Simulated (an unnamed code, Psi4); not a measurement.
# The cost of calculations on TiF4

TiF4 has 5 atoms, and is taken here with a charge of +1 and with spin multiplicity 2. A run at the CCSD(T)/def2-SVP level (87 basis functions) took 6.8 min in the unnamed code, on 1 thread of an Intel Xeon Platinum 8375C (Ice Lake).

Neighbour distances: Ti–F 1.74 Å. Single points, run with the unnamed code. Settings: def2-SVP (87 functions); unrestricted. Each one ran with 1 thread of an Intel Xeon Platinum 8375C (Ice Lake).

| Method | Energy (hartree) | Correlation energy (hartree) | Wall time | Notes |
| --- | --- | --- | --- | --- |
| PBE | −1247.63160 | – | 51 s |  |
| revPBE | −1247.98799 | – | 58 s |  |
| r²SCAN | −1248.01027 | – | 2.7 min |  |
| HF | −1245.43874 | – | 84 s |  |
| B3LYP | −1248.18070 | – | 50 s |  |
| HSE06 | −1247.55352 | – | 1.8 min |  |
| PBE0 | −1247.57563 | – | 58 s |  |
| PBE-QIDH | −1247.23860 | – | 4.6 min | 9 frozen orbitals |
| MP2 | −1246.47238 | −1.03364 | 2.4 min | 9 frozen orbitals |
| RPA@PBE | −1246.93872 | −1.69937 | 84 s | 9 frozen orbitals |
| CCSD(T) | −1246.51513 | −1.07639 | 6.8 min | 9 frozen orbitals |

No ratio to PBE is drawn for the higher levels, because of different settings or searches for a lower state. MP2 gives 96 % of the correlation energy of CCSD(T). The T1 diagnostic reaches 0.048, so coupled cluster is less dependable here than usual.

The geometry is the same as above. Single points, computed with Psi4 1.11. Settings: unrestricted.

| Method | Basis | Energy (hartree) | Correlation energy (hartree) | Notes |
| --- | --- | --- | --- | --- |
| PBE | def2-SVP (87 functions) | −1247.63161 | – | also forces |
| r²SCAN | def2-SVP (87 functions) | −1248.01047 | – |  |
| B3LYP | 6-31G* (99 functions) | −1248.56100 | – | Cartesian functions; also forces |
| DSD-PBEP86 | def2-SVP (87 functions) | −1247.02408 | – | 9 frozen orbitals; density fitting for correlation |
| MP2 | def2-SVP (87 functions) | −1246.44033 | −1.02100 | 9 frozen orbitals |
| MP3 | def2-SVP (87 functions) | −1246.41709 | −0.99776 | 9 frozen orbitals |
| CCSD | def2-SVP (87 functions) | −1246.47252 | −1.05319 | 9 frozen orbitals |

No ratio to PBE/def2-SVP is drawn for the higher levels, since the runs differ in hardware or settings. ⟨S²⟩ of the unrestricted determinant reaches 1.07, against 0.75 for a pure spin state. MP2/def2-SVP gives 97 % of the correlation energy of CCSD/def2-SVP. The T1 diagnostic reaches 0.068, so coupled cluster is less dependable here than usual.

The CCSD(T)/def2-SVP run was launched with `dft run run.yaml --threads 1 --pin off --max-ram 3480MiB --events-out events.jsonl --progress --plain --runs-dir runs`.

Each time is the wall time of a single run on a shared host, where other jobs can slow it. The unnamed code was a development build of December 2026, and later builds may differ in speed. Unless noted, its times include a search for a lower state from other starts. The results hold for the settings shown, and need not be converged.
